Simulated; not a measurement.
# The cost of calculations on TaNH3O2F

TaNH3O2F (SMILES [NH2][Ta](=[O])([OH])[F]) has 8 atoms, and is taken here as neutral and with spin multiplicity 1. A run at the CCSD(T)/def2-TZVPP level (222 basis functions) finished in 8.5 s, on one NVIDIA H100 GPU and 2 threads of an AMD EPYC 7R13 (Zen 3). Every run below took under a minute.

Neighbour distances include: Ta–F 1.89 Å, Ta–O 1.72 to 1.90 Å, Ta–N 1.97 Å, O–H 0.96 Å. Single points, computed with an electronic-structure code. Settings: core potential.

| Method | Basis | Energy (hartree) | Correlation energy (hartree) | HOMO–LUMO gap (eV) | Dipole (D) | Wall time | Hardware | Notes |
| --- | --- | --- | --- | --- | --- | --- | --- | --- |
| LDA | def2-TZVPP (222 functions) | −362.01272 | – | 5.36 | – | 1.8 s | 2 threads, AMD EPYC 7R13 (Zen 3) |  |
| BLYP-D4 | def2-TZVPP (222 functions) | −364.23407 | – | 5.37 | – | 2.9 s | 2 threads, AMD EPYC 7R13 (Zen 3) |  |
| B97M-V | def2-TZVPP (222 functions) | −364.17984 | – | 6.02 | – | 11 s | 2 threads, AMD EPYC 7R13 (Zen 3) |  |
| r²SCAN-D4 | def2-TZVPP (222 functions) | −364.16374 | – | 5.93 | 3.21 | 6.0 s | 2 threads, AMD EPYC 7R13 (Zen 3) | also forces |
| HSE06-D4 | def2-TZVPP (222 functions) | −363.92372 | – | 6.97 | – | 3.3 s | 2 threads, AMD EPYC 7R13 (Zen 3) |  |
| PBE0-D4 | def2-TZVPP (222 functions) | −363.93817 | – | 7.76 | – | 3.6 s | 2 threads, AMD EPYC 7R13 (Zen 3) |  |
| r²SCAN0-D4 | def2-TZVPP (222 functions) | −364.05213 | – | 8.13 | – | 6.0 s | 2 threads, AMD EPYC 7R13 (Zen 3) |  |
| B2PLYP | def2-TZVPP (222 functions) | −363.97685 | – | – | – | 6.5 s | 2 threads, AMD EPYC 7R13 (Zen 3) | 4 frozen orbitals |
| MP2 | def2-QZVPP (399 functions) | −363.63960 | −1.49005 | – | – | 4.6 s | 1 × NVIDIA H100 + 2 threads, AMD EPYC 7R13 (Zen 3) | 4 frozen orbitals |
| RPA@PBE | def2-TZVPP (222 functions) | −364.04469 | −1.99665 | – | – | 7.0 s | 2 threads, AMD EPYC 7R13 (Zen 3) | 4 frozen orbitals |
| CCSD(T) | def2-TZVPP (222 functions) | −363.52934 | −1.39475 | – | – | 8.5 s | 1 × NVIDIA H100 + 2 threads, AMD EPYC 7R13 (Zen 3) | 4 frozen orbitals |

With matching settings and hardware, HSE06-D4/def2-TZVPP took about 0.30 times as long as B97M-V/def2-TZVPP, and B2PLYP/def2-TZVPP about 0.59 times. A ratio under one can come from fewer iterations or a quieter host. No ratio to B97M-V/def2-TZVPP is drawn for some of the others, because of different hardware or settings or possibly different loads on the hosts.

The CCSD(T)/def2-TZVPP run was launched with `dft run in.yaml --threads 2 --pin off --events-out ev --progress --plain --max-ram 22528MiB --backend cuda --devices 0, --max-vram 18GiB`.

Times are wall-clock times, each measured once on a shared host, where other jobs can slow it. Other jobs may have used the GPU too. The times of the program are those of a development build of December 2026. Unless noted, its times include a search for a lower state from other starts. Results belong to these settings; their convergence is not shown here.
